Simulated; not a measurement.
# Si2NH3Se at 2 levels of theory: results, times and hardware

Si2NH3Se has 7 atoms, and is taken here as neutral and with spin multiplicity 1. A run at the r²SCAN-D4/def2-SVP level (97 basis functions) needed 9.9 s, on 1 thread of an Intel Xeon at 2.5 GHz (Skylake/Cascade Lake). Every run below took under a minute.

Neighbour distances: Si–Se 2.12 Å, Si–N 1.61 to 1.68 Å, Si–H 1.45 Å. No bond of normal length joins Si2NHSe, H and H, which come within 0.78 Å. Single points, computed with an electronic-structure code. Each one ran with 1 thread of an Intel Xeon at 2.5 GHz (Skylake/Cascade Lake).
- r²SCAN-D4 (def2-SVP, 97 functions; no search from other starts): 9.9 s; energy −3036.48339 hartree
- HF (STO-3G, 44 functions): 1.9 s; energy −3000.17267 hartree

No ratio is drawn from the two times, since the runs differ in settings. A busy host probably lengthened the run of r²SCAN-D4/def2-SVP.

The r²SCAN-D4/def2-SVP run was launched with `dft run input.yaml --threads 1 --pin off --max-ram 2610MiB --events-out events.jsonl --progress --plain --runs-dir runs`.

Times are wall-clock times, each measured once on a shared host, where other jobs can slow it. The times of the program are those of a development build of December 2026. Unless noted, its times include a search for a lower state from other starts. Results belong to these settings; their convergence is not shown here.
